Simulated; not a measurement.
# How long does PBE0 take for MgAlH2F?

MgAlH2F has 5 atoms, and is taken here as neutral and with spin multiplicity 1. A geometry optimisation at the PBE0-D4/def2-TZVP level (112 basis functions) needed 1.7 min, on 2 threads of an Arm Neoverse V1.

Neighbour distances at the start: Mg–Al 2.94 Å, Mg–F 2.29 Å, Al–H 1.68 Å, F–H 0.95 Å. Geometry optimisation, computed with an electronic-structure code. Settings: def2-TZVP (112 functions). PBE0-D4 took 1.7 min on 2 threads of an Arm Neoverse V1. Result: energy −543.28322 hartree, dipole 3.73 D.

Neighbour distances at the start: Mg–Al 2.71 Å, Mg–F 1.76 Å, Al–H 1.60 Å, F–H 0.91 Å. Geometry optimisation, computed with an electronic-structure code. Settings: def2-SVP (60 functions). PBE-D4 took 8.5 s on 2 threads of an Arm Neoverse V1. Result: energy −542.91227 hartree, dipole 5.00 D.

The PBE0-D4/def2-TZVP run was launched with `dft run in.yaml --threads 2 --pin off --events-out ev --progress --plain --max-ram 4352MiB`.

Each time is the wall time of a single run on a host shared with other jobs, which makes it rough. The program was a development build of December 2026, and later builds may differ in speed. Unless noted, its times include a search for a lower state from other starts. The results hold for the settings shown, and need not be converged.
